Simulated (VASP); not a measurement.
# What PBEsol and r²SCAN cost for NaCaAsO4

The system is a periodic cell of composition NaCaAsO4. A run at the r²SCAN level (28 atoms, 2×3×4 k mesh) finished in 6.4 min in VASP, on one NVIDIA H100 GPU and 4 MPI ranks on an AMD EPYC 7R13 (Zen 3).

Cell: 28 atoms, space group Pnma, edges of 11.633, 6.748 and 5.318 Å, angles of 90°, 14.91 Å³ per atom. Single points with forces, stress and field gradients, run with VASP 6.6.1. Settings: a 2×3×4 k mesh; no spin polarisation.

| Method | Basis | Gap (eV) | Pressure (GPa) | Largest force (eV/Å) | Wall time | Hardware |
| --- | --- | --- | --- | --- | --- | --- |
| PBEsol | PAW (As, Ca_sv, Na_pv, O), 520 eV | 3.50 | −3.1 | 0.218 | 1.9 min | 1 × NVIDIA H100 + 1 MPI rank, AMD EPYC 7R13 (Zen 3) |
| r²SCAN | PAW (As, Ca_sv, Na_pv, O), 580 eV | 4.17 | −4.7 | 0.728 | 6.4 min | 1 × NVIDIA H100 + 4 MPI ranks, AMD EPYC 7R13 (Zen 3) |

No cost ratio is given, since the runs differ in hardware and settings. The time of r²SCAN includes a first step with PBE, which took 2.8 min. A busy host probably lengthened the runs of PBEsol and r²SCAN.

Each step of the r²SCAN run was launched with `mpirun -np 4 vasp_std > vasp.out`.

Each time is the wall time of a single run on a host shared with other jobs, which makes it rough. Other jobs may have used the GPU too. Gaps are read on the k mesh, which can miss the band edges. Results belong to these settings; their convergence is not shown here.
